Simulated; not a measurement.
# CH4FNOSi at 11 levels of theory: results, times and hardware

CH4FNOSi has 9 atoms, and is taken here as neutral and with spin multiplicity 1. A run at the CCSD(T)/def2-TZVPP level (222 basis functions) needed 3.1 min, on 2 threads of an Arm Neoverse V1.

Neighbour distances include: Si–F 1.64 Å, Si–O 1.89 Å, C–O 1.26 Å, C–N 1.33 Å. Single points, computed with an electronic-structure code. Each one ran with 2 threads of an Arm Neoverse V1.

| Method | Basis | Energy (hartree) | Correlation energy (hartree) | HOMO–LUMO gap (eV) | Dipole (D) | Wall time | Notes |
| --- | --- | --- | --- | --- | --- | --- | --- |
| BLYP-D4 | def2-TZVPP (222 functions) | −559.95272 | – | 2.65 | – | 3.3 s |  |
| revPBE-D4 | def2-TZVPP (222 functions) | −559.85933 | – | 2.69 | – | 3.0 s |  |
| B97M-V | def2-TZVPP (222 functions) | −559.84223 | – | 3.06 | – | 13 s |  |
| r²SCAN-D4 | def2-TZVPP (222 functions) | −559.82804 | – | 2.95 | 6.48 | 6.5 s | also forces |
| CAM-B3LYP-D4 | def2-TZVPP (222 functions) | −559.90452 | – | 6.64 | – | 4.8 s |  |
| HSE06-D4 | def2-TZVPP (222 functions) | −559.56087 | – | 3.68 | – | 4.5 s |  |
| PBE0-D4 | def2-TZVPP (222 functions) | −559.57974 | – | 4.43 | – | 4.2 s |  |
| B2PLYP | def2-TZVPP (222 functions) | −559.68509 | – | – | – | 8.0 s | 9 frozen orbitals |
| MP2 | def2-QZVPP (418 functions) | −559.09915 | −1.04274 | – | – | 29 s | 9 frozen orbitals |
| RPA@PBE | def2-TZVPP (222 functions) | −559.49311 | −1.53282 | – | – | 8.0 s | 9 frozen orbitals |
| CCSD(T) | def2-TZVPP (222 functions) | −559.06402 | −1.02960 | – | – | 3.1 min | 9 frozen orbitals |

With matching settings and hardware, B2PLYP/def2-TZVPP took about 2.5 times as long as BLYP-D4/def2-TZVPP, RPA@PBE/def2-TZVPP about 2.5 times and CCSD(T)/def2-TZVPP about 57 times. No ratio to BLYP-D4/def2-TZVPP is drawn for r²SCAN-D4/def2-TZVPP or MP2/def2-QZVPP, since the runs differ in settings.

The CCSD(T)/def2-TZVPP run was launched with `dft run in.yaml --threads 2 --pin off --events-out ev --progress --plain --max-ram 4352MiB`.

Each time is the wall time of a single run on a shared host, where other jobs can slow it. The times of the program are those of a development build of December 2026. Unless noted, its times include a search for a lower state from other starts. The results hold for the settings shown, and need not be converged.
